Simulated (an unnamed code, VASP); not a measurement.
# PtAl: results and run times by method

The system is a crystal of composition PtAl. A relaxation of cell and atoms at the B3LYP level (2 atoms, 5×5×5 k mesh) needed 23 s in the unnamed code, on one NVIDIA H100 GPU and 2 threads of an AMD EPYC 7R13 (Zen 3).

Starting cell: 2 atoms, space group Pm-3m, edges of 3.092 Å, angles of 90°, 14.77 Å³ per atom. Relaxations of cell and atoms, run with the unnamed code. Settings: no spin polarisation.

| Method | Basis | k mesh | Relaxed volume (Å³/atom) | Gap (eV) | Wall time | Hardware | Notes |
| --- | --- | --- | --- | --- | --- | --- | --- |
| LDA | PAW, 420 eV | 9×9×9 | 14.03 | none | 8.8 s | 2 threads, AMD EPYC (Zen 3) |  |
| PBE | PAW, 420 eV | 9×9×9 | 14.75 | none | 7.0 s | 2 threads, AMD EPYC (Zen 3) |  |
| r²SCAN | PAW, 500 eV | 9×9×9 | 14.41 | none | 6.4 s | 2 threads, Intel Xeon Platinum 8488C (Sapphire Rapids) |  |
| HF | PAW, 420 eV | 5×5×5 | 15.08 | none | 53 s | 1 × NVIDIA H100 + 2 threads, AMD EPYC 7R13 (Zen 3) | also fields on a grid |
| B3LYP | PAW, 420 eV | 5×5×5 | 14.98 | none | 23 s | 1 × NVIDIA H100 + 2 threads, AMD EPYC 7R13 (Zen 3) |  |
| HSE06 | PAW, 420 eV | 5×5×5 | 14.45 | none | 40 s | 1 × NVIDIA H100 + 2 threads, AMD EPYC 7R13 (Zen 3) |  |
| PBE0 | PAW, 420 eV | 5×5×5 | 14.46 | none | 34 s | 2 threads, AMD EPYC 7R32 (Zen 2) |  |

No ratio to PBE is drawn for the higher levels, since the runs differ in hardware and settings.

The cell is the same as at the start above. Single points, computed with VASP 6.6.1. Settings: no spin polarisation.

| Method | Basis | k mesh | Gap (eV) | Pressure (GPa) | Hardware | Notes |
| --- | --- | --- | --- | --- | --- | --- |
| PBE | PAW (Al, Pt), 520 eV | 6×6×6 | none | −0.1 | 1 MPI rank, AMD EPYC 7R13 (Zen 3) |  |
| r²SCAN | PAW (Al, Pt), 520 eV | 6×6×6 | none | −4.7 | 1 MPI rank, Intel Xeon Platinum 8259CL (Cascade Lake) |  |
| HF | PAW (Al, Pt), 400 eV | 5×5×5 | none | 6.0 | 1 MPI rank, AMD EPYC 7R13 (Zen 3) | also fields on a grid |
| HSE06 | PAW (Al, Pt), 400 eV | 5×5×5 | none | −4.2 | 1 MPI rank, Intel Xeon Platinum 8488C (Sapphire Rapids) | also fields on a grid |

Each step of the HSE06 (VASP) run was launched with `mpirun -np 1 vasp_std > vasp.out`.

Times are wall-clock times, each measured once on a shared host, where other jobs can slow it. Other jobs may have used the GPU too. The times of the unnamed code are those of a development build of December 2026. The results hold for the settings shown, and need not be converged.
